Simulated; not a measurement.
The cost of calculations on Mo31S63Br

The system is a supercell of composition Mo31S63Br with a charge of −2 per cell. A run at the HSE06 level (95 atoms, 1×1×1 shifted k mesh) needed 2.8 min, on one NVIDIA H100 GPU and 4 threads of an AMD EPYC 7R13 (Zen 3), building on an earlier run. Every run below took under five minutes.

Cell: 95 atoms, edges of 12.489, 12.489 and 12.083 Å, angles of 90°, 90° and 120°, 17.18 Å³ per atom. Single points with forces, run with an electronic-structure code. Settings: spin-polarised; total moment held. Hardware for each run: one NVIDIA H100 GPU and 4 threads of an AMD EPYC 7R13 (Zen 3).

Method  Basis                         k mesh         Gap (eV)  Largest force (eV/Å)  Net moment (μB)  Wall time  Notes
PBE     PAW (an earlier set), 420 eV  2×2×2 shifted  0.22      0.093                 1.00             47 s       started from an earlier run; also populations, field gradients and analysis of states
r²SCAN  PAW (an earlier set), 500 eV  1×1×1 shifted  0.36      0.221                 1.00             12 s
HSE06   PAW (an earlier set), 420 eV  1×1×1 shifted  –         0.581                 –                2.8 min    started from an earlier run; also populations, field gradients and analysis of states

No ratio to PBE is drawn for r²SCAN or HSE06, since the runs differ in settings. At one k point in this cell, the results of HSE06 may be off.

Each time is the wall time of a single run on a shared host, where other jobs can slow it. Other jobs may have used the GPU too. The times of the program are those of a development build of December 2026. With spin, its times can include a search for a lower state. Gaps lie between the cell's highest filled and lowest empty level on the k mesh. The results hold for the settings shown, and need not be converged.
